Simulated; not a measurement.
# Timings for Si2H4OBrCl: r²SCAN, CCSD(T) and more

Si2H4OBrCl (SMILES [SiH3]O[SiH](Cl)Br) has 9 atoms, and is taken here as neutral and with spin multiplicity 1. A run at the CCSD(T)/def2-SVP level (120 basis functions) needed 8.4 s, on 2 threads of an Intel Xeon 6975P-C (Granite Rapids).

Neighbour distances: Si–Br 2.23 Å, Si–Cl 2.07 Å, Si–O 1.62 to 1.67 Å, Si–H 1.47 to 1.48 Å. Single points, run with an electronic-structure code. Hardware for each run: 2 threads of an Intel Xeon 6975P-C (Granite Rapids).

| Method | Basis | Energy (hartree) | Correlation energy (hartree) | HOMO–LUMO gap (eV) | Dipole (D) | Wall time | Notes |
| --- | --- | --- | --- | --- | --- | --- | --- |
| PBE0 | def2-SVPD (171 functions) | −3689.69100 | – | 8.29 | 1.52 | 4.2 s | also forces |
| MP2 | def2-TZVPP (261 functions) | −3688.18843 | −0.93600 | – | – | 5.7 s | 25 frozen orbitals |
| CCSD(T) | def2-SVP (120 functions) | −3687.25922 | −0.79506 | – | – | 8.4 s | 25 frozen orbitals |

No ratio to PBE0/def2-SVPD is drawn for MP2/def2-TZVPP or CCSD(T)/def2-SVP, since the runs differ in settings.

Another geometry was used too. Neighbour distances: Si–Br 2.20 Å, Si–Cl 2.00 Å, Si–O 1.60 to 1.64 Å, Si–H 1.44 to 1.46 Å. Single point, run with an electronic-structure code. Settings: def2-SVP (120 functions); no search from other starts. r²SCAN-D4 took 1.3 s on 2 threads of an Intel Xeon 6975P-C (Granite Rapids). Result: energy −3690.31900 hartree, HOMO–LUMO gap 7.26 eV.

The CCSD(T)/def2-SVP run was launched with `dft run input.yaml --threads 2 --pin off --max-ram 4350MiB --events-out events.jsonl --progress --plain --runs-dir runs`.

Each time is the wall time of a single run on a host shared with other jobs, which makes it rough. The times of the program are those of a development build of December 2026. Unless noted, its times include a search for a lower state from other starts. The results hold for the settings shown, and need not be converged.
